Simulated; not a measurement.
# CH3BF2O2 at 2 levels of theory: results, times and hardware

CH3BF2O2 (SMILES OB(O)C(F)F) has 9 atoms, and is taken here as neutral and with spin multiplicity 1. A geometry optimisation at the PBE0-D4/def2-SVP level (99 basis functions) needed 52 s, on 1 thread of an Arm Neoverse V2. Every run below took under a minute.

Neighbour distances at the start include: C–F 1.38 to 1.39 Å, B–O 1.36 Å, B–C 1.61 Å, O–H 0.98 Å. Geometry optimisations, run with an electronic-structure code. Settings: def2-SVP (99 functions).

| Method | Energy (hartree) | Dipole (D) | Wall time | Hardware |
| --- | --- | --- | --- | --- |
| PBE-D4 | −414.25828 | 1.68 | 43 s | 1 thread, Arm Neoverse N1 |
| PBE0-D4 | −414.26576 | 1.83 | 52 s | 1 thread, Arm Neoverse V2 |

No cost ratio is given, since the runs differ in hardware.

The PBE0-D4 run was launched with `dft run input.yaml --threads 1 --pin off --max-ram 2560MiB --backend cpu --events-out ev --progress --plain --runs-dir out`.

Each time is the wall time of a single run on a host shared with other jobs, which makes it rough. The times of the program are those of a development build of December 2026. Unless noted, its times include a search for a lower state from other starts. Results belong to these settings; their convergence is not shown here.
